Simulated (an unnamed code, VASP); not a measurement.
# YAl2N3 at 2 levels of theory: results, times and hardware

The system is a crystal of composition YAl2N3. A run at the r²SCAN level (6 atoms, 14×14×14 k mesh) needed 86 s in the unnamed code, on 1 thread of an Arm Neoverse V2.

Starting cell: 6 atoms, space group Immm, edges of 5.662 Å, angles of 147.1°, 138.3° and 54.1°, 10.85 Å³ per atom. Relaxation of cell and atoms, computed with VASP 6.6.1. Settings: plane waves to 600 eV with PAW (Al, N, Y_sv); a 14×14×14 k mesh; no spin polarisation; PBE. Result: relaxed volume 10.85 Å³/atom, gap 0.11 eV.

Another cell: 6 atoms, space group Immm, edges of 5.672 Å, angles of 147.2°, 138.4° and 53.9°, 10.86 Å³ per atom. Single point with forces and stress, computed with the unnamed code. Settings: plane waves to 500 eV with PAW; a 14×14×14 k mesh; no spin polarisation. r²SCAN took 86 s on 1 thread of an Arm Neoverse V2. Result: gap 0.52 eV, pressure −3.9 GPa, largest force 0.155 eV/Å.

The r²SCAN run was launched with `dft run input.yaml --threads 1 --pin off --max-ram 2560MiB --backend cpu --events-out ev --progress --plain --runs-dir out`.

Times are wall-clock times, each measured once on a shared host, where other jobs can slow it. The unnamed code was a development build of December 2026, and later builds may differ in speed. Gaps are read on the k mesh, which can miss the band edges. Results belong to these settings; their convergence is not shown here.
